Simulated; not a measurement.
# IrCd3 at 2 levels of theory: results, times and hardware

The system is a crystal of composition IrCd3. A relaxation of cell and atoms at the r²SCAN level (4 atoms, 6×6×6 k mesh) finished in 62 s, on 1 thread of a virtual AMD Turin (Zen 5).

Starting cell: 4 atoms, space group I4/mmm, edges of 5.285 Å, angles of 134.1°, 134.1° and 66.9°, 18.72 Å³ per atom. Relaxations of cell and atoms, computed with an electronic-structure code. Settings: no spin polarisation.
- PBE (plane waves to 420 eV with PAW; 16×16×16 mesh; also fields on a grid): 5.5 min on 1 thread of an Intel Xeon at 2.7 GHz; relaxed volume 18.61 Å³/atom, no gap
- r²SCAN (plane waves to 500 eV with PAW; 6×6×6 mesh): 62 s on 1 thread of a virtual AMD Turin (Zen 5); relaxed volume 18.03 Å³/atom, no gap

No cost ratio is given, since the runs differ in hardware and settings.

The r²SCAN run was launched with `dft run input.yaml --threads 1 --pin off --max-ram 3072MiB --backend cpu --events-out ev --progress --plain --runs-dir out`.

Each time is the wall time of a single run on a shared host, where other jobs can slow it. The times of the program are those of a development build of December 2026. Results belong to these settings; their convergence is not shown here.
